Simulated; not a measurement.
C4H7F3O2 at 2 levels of theory: results, times and hardware

C4H7F3O2 (SMILES CC(OCF)OC(F)F) has 16 atoms, and is taken here as neutral and with spin multiplicity 1. A run at the r²SCAN-D4/def2-SVP level (161 basis functions) needed 1.8 s, on 4 threads of an Arm Neoverse V2.

Neighbour distances: C–F 1.34 to 1.38 Å, C–O 1.36 to 1.42 Å, C–C 1.52 Å, C–H 1.08 to 1.10 Å. Single points, computed with an electronic-structure code. Each one ran with 4 threads of an Arm Neoverse V2.

Method     Basis                     Energy (hartree)  Wall time  Notes
r²SCAN-D4  def2-SVP (161 functions)  −605.86060        1.8 s      no search from other starts
HF         STO-3G (52 functions)     −595.50505        0.20 s

No cost ratio is given, since the runs differ in settings.

The r²SCAN-D4/def2-SVP run was launched with:
    dft run input.yaml --threads 4 --pin off --max-ram 7830MiB --events-out events.jsonl --progress --plain --runs-dir runs

Times are wall-clock times, each measured once on a shared host, where other jobs can slow it. The times of the program are those of a development build of December 2026. Unless noted, its times include a search for a lower state from other starts. Results belong to these settings; their convergence is not shown here.
